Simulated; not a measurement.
# The cost of calculations on Si2N2

Si2N2 (SMILES [Si-]#[N+][N+]#[Si-]) has 4 atoms, and is taken here as neutral and with spin multiplicity 1. A run at the CCSD(T)/def2-TZVPP level (146 basis functions) needed 6.0 s, on 2 threads of an Intel Xeon 6975P-C (Granite Rapids).

Neighbour distances: Si–N 1.58 Å, N–N 1.26 Å. Single points, computed with an electronic-structure code. Each one ran with 2 threads of an Intel Xeon 6975P-C (Granite Rapids).

| Method | Basis | Energy (hartree) | Correlation energy (hartree) | HOMO–LUMO gap (eV) | Wall time | Notes |
| --- | --- | --- | --- | --- | --- | --- |
| PBE0 | def2-TZVPD (160 functions) | −688.12077 | – | 4.30 | 2.0 s | also forces |
| CCSD(T) | def2-TZVPP (146 functions) | −687.38717 | −0.64830 | – | 6.0 s | 12 frozen orbitals |

No cost ratio is given, since the runs differ in settings.

Another geometry was used too. Neighbour distances: Si–N 1.59 Å, N–N 1.29 Å. Single point, computed with an electronic-structure code. Settings: def2-SVP (64 functions); no search from other starts. r²SCAN-D4 took 0.80 s on 2 threads of an Intel Xeon 6975P-C (Granite Rapids). Result: energy −688.05426 hartree, HOMO–LUMO gap 3.09 eV.

The CCSD(T)/def2-TZVPP run was launched with `dft run input.yaml --threads 2 --pin off --max-ram 4350MiB --events-out events.jsonl --progress --plain --runs-dir runs`.

Each time is the wall time of a single run on a shared host, where other jobs can slow it. The times of the program are those of a development build of December 2026. Unless noted, its times include a search for a lower state from other starts. Results belong to these settings; their convergence is not shown here.
